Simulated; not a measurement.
# The cost of calculations on Cd32Te31

The system is a supercell of composition Cd32Te31 with a charge of +1 per cell. A run at the HSE06 level (63 atoms, 1×1×1 shifted k mesh) needed 2.5 min, on one NVIDIA H100 GPU and 11 threads of an AMD EPYC 7R13 (Zen 3).

Cell: 63 atoms, edges of 12.979 Å, angles of 90°, 34.70 Å³ per atom. Single points with forces, populations and analysis of states, computed with an electronic-structure code. Settings: a 1×1×1 shifted k mesh; spin-polarised; symmetry off. Hardware for each run: one NVIDIA H100 GPU and 11 threads of an AMD EPYC 7R13 (Zen 3).

| Method | Basis | Gap (eV) | Largest force (eV/Å) | Net moment (μB) | Wall time | Notes |
| --- | --- | --- | --- | --- | --- | --- |
| r²SCAN | PAW, 500 eV | 0.52 | 0.204 | 1.00 | 17 s | also fields on a grid |
| HSE06 | PAW, 420 eV | – | 0.178 | – | 2.5 min |  |

No ratio is drawn from the two times, since the runs differ in settings. At one k point in this cell, the results of HSE06 may be off.

The HSE06 run was launched with `dft run in.yaml --threads 11 --pin off --max-ram 112100MiB --runs-dir r --events-out ev --progress --plain --backend cuda --devices 0, --max-vram 75GiB`.

Each time is the wall time of a single run on a host shared with other jobs, which makes it rough. Other jobs may have used the GPU too. The program was a development build of December 2026, and later builds may differ in speed. With spin, its times can include a search for a lower state. Gaps lie between the cell's highest filled and lowest empty level on the k mesh. Results belong to these settings; their convergence is not shown here.
